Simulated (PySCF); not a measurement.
How long does PBE0 take for C13H13O3P?

C13H13O3P (SMILES O=P(O)(Cc1ccccc1O)c1ccccc1) has 30 atoms, and is taken here as neutral and with spin multiplicity 1. An NMR calculation at the PBE0/pcSseg-2 level (801 basis functions) took 1.9 min in PySCF, on 2 threads of an Arm Neoverse V2.

Neighbour distances include: P–O 1.49 to 1.62 Å, C–P 1.80 to 1.84 Å, C–O 1.37 Å, C–C 1.39 to 1.50 Å. NMR calculations, run with PySCF 2.14.0 (with in-house routines). Settings: pcSseg-2 (801 functions); density fitting. Each run used 2 threads of an Arm Neoverse V2.

Method  Mean C shielding (ppm)  Mean H shielding (ppm)  HOMO–LUMO gap (eV)  Wall time
KT3     60.2                    24.96                   3.97                60 s
PBE0    52.2                    24.60                   5.80                1.9 min

No ratio is drawn from the two times, since the runs differ in settings.

Each time is the wall time of a single run on a host shared with other jobs, which makes it rough. Results belong to these settings; their convergence is not shown here.
